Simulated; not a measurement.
# What HF and r²SCAN cost for C3H5Mg

C3H5Mg (SMILES [CH2][C](=C)[MgH]) has 9 atoms, and is taken here as neutral and with spin multiplicity 2. A run at the r²SCAN-D4/def2-SVP level (85 basis functions) finished in 2.1 s, on 2 threads of an Arm Neoverse V2. Every run below took under ten seconds.

Neighbour distances: Mg–C 2.12 Å, C–C 1.36 Å, Mg–H 1.68 Å, C–H 1.08 to 1.09 Å. Single points, computed with an electronic-structure code. Settings: unrestricted. Hardware for each run: 2 threads of an Arm Neoverse V2.

| Method | Basis | Energy (hartree) | Wall time | Notes |
| --- | --- | --- | --- | --- |
| r²SCAN-D4 | def2-SVP (85 functions) | −317.02940 | 2.1 s | no search from other starts |
| HF | STO-3G (29 functions) | −312.10962 | 0.12 s |  |

No ratio is drawn from the two times, since the runs differ in settings. ⟨S²⟩ of the unrestricted determinant reaches 1.06, against 0.75 for a pure spin state.

The r²SCAN-D4/def2-SVP run was launched with `dft run input.yaml --threads 2 --pin off --max-ram 4350MiB --events-out events.jsonl --progress --plain --runs-dir runs`.

Times are wall-clock times, each measured once on a host shared with other jobs, which makes it rough. The times of the program are those of a development build of December 2026. Unless noted, its times include a search for a lower state from other starts. Results belong to these settings; their convergence is not shown here.
